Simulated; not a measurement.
# HfF7: results and run times by method

The system is a crystal of composition HfF7. A run at the r²SCAN level (16 atoms, 4×6×6 k mesh) finished in 88 s, on 1 thread of an AMD EPYC 9R45 (Zen 5).

Cell: 16 atoms, space group Aea2, edges of 8.948, 6.316 and 6.316 Å, angles of 89°, 90° and 90°, 22.31 Å³ per atom. Single points with forces and stress, computed with an electronic-structure code. Settings: a 4×6×6 k mesh; no spin polarisation. Hardware for each run: 1 thread of an AMD EPYC 9R45 (Zen 5).

| Method | Basis | Gap (eV) | Pressure (GPa) | Largest force (eV/Å) | Wall time | Notes |
| --- | --- | --- | --- | --- | --- | --- |
| PBE | PAW, 420 eV | none | 0.0 | 0.001 | 4.3 min | also bands on a path, DOS, populations and fields on a grid |
| r²SCAN | PAW, 500 eV | none | −1.8 | 0.704 | 88 s |  |

No ratio is drawn from the two times, since the runs differ in settings.

The r²SCAN run was launched with `dft run input.yaml --threads 1 --pin off --max-ram 2560MiB --backend cpu --events-out ev --progress --plain --runs-dir out`.

Times are wall-clock times, each measured once on a shared host, where other jobs can slow it. The times of the program are those of a development build of December 2026. Results belong to these settings; their convergence is not shown here.
